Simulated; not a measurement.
# Timings for BPH5SF3: HF, RPA@PBE and more

BPH5SF3 (SMILES FP(F)F.[BH3-][SH2+]) has 11 atoms, and is taken here as neutral and with spin multiplicity 1. A run at the RPA@PBE/cc-pVTZ level (258 basis functions) needed 23 s, on 1 thread of an Intel Xeon at 2.7 GHz.

Neighbour distances: P–F 1.60 Å, B–S 2.04 Å, S–H 1.34 Å, B–H 1.18 Å. No bond of normal length joins PF3 and BH5S, which come within 2.97 Å. Single points, run with an electronic-structure code. Settings: cc-pVTZ (258 functions). Each run used 1 thread of an Intel Xeon at 2.7 GHz.
- HF: 8.1 s; energy −1064.39809 hartree
- r²SCAN50-D3(BJ)-ATM: 13 s; energy −1066.86848 hartree
- RPA@PBE (14 frozen orbitals): 23 s; energy −1066.27560 hartree, correlation energy −1.96200 hartree

On like hardware and at like settings, RPA@PBE took about 2.8 times as long as HF. No ratio to HF is drawn for r²SCAN50-D3(BJ)-ATM, since the runs differ in settings.

The RPA@PBE run was launched with `dft run job.yaml --threads 1 --pin off --max-ram 2610MiB --events-out events.jsonl --progress --plain --runs-dir runs`.

Each time is the wall time of a single run on a host shared with other jobs, which makes it rough. The program was a development build of December 2026, and later builds may differ in speed. Unless noted, its times include a search for a lower state from other starts. Results belong to these settings; their convergence is not shown here.
